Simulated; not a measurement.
# Timings for C5H4N2Se: r²SCAN, CCSD(T) and more

C5H4N2Se (SMILES Cc1cn[se]c1C#N) has 12 atoms, and is taken here as neutral and with spin multiplicity 1. A run at the CCSD(T)/def2-SVP level (150 basis functions) took 55 s, on 4 threads of an Arm Neoverse V1.

Neighbour distances include: N–Se 1.82 Å, C–Se 1.89 Å, C–N 1.16 to 1.31 Å, C–C 1.38 to 1.50 Å. Single points, computed with an electronic-structure code. Each one ran with 4 threads of an Arm Neoverse V1.

| Method | Basis | Energy (hartree) | Correlation energy (hartree) | Wall time | Notes |
| --- | --- | --- | --- | --- | --- |
| MP2 | def2-TZVPP (321 functions) | −2701.93119 | −1.45386 | 13 s | 16 frozen orbitals |
| CCSD(T) | def2-SVP (150 functions) | −2701.12139 | −1.28720 | 55 s | 16 frozen orbitals |

No cost ratio is given, since the runs differ in settings.

Another geometry was used too. Neighbour distances include: N–Se 1.77 Å, C–Se 1.87 Å, C–N 1.15 to 1.30 Å, C–C 1.38 to 1.49 Å. Single point, run with an electronic-structure code. Settings: def2-SVP (150 functions); no search from other starts. r²SCAN-D4 took 2.5 s on 4 threads of an Arm Neoverse V1. Result: energy −2703.26611 hartree.

The CCSD(T)/def2-SVP run was launched with `dft run input.yaml --threads 4 --pin off --max-ram 7830MiB --events-out events.jsonl --progress --plain --runs-dir runs`.

Times are wall-clock times, each measured once on a shared host, where other jobs can slow it. The times of the program are those of a development build of December 2026. Unless noted, its times include a search for a lower state from other starts. Results belong to these settings; their convergence is not shown here.
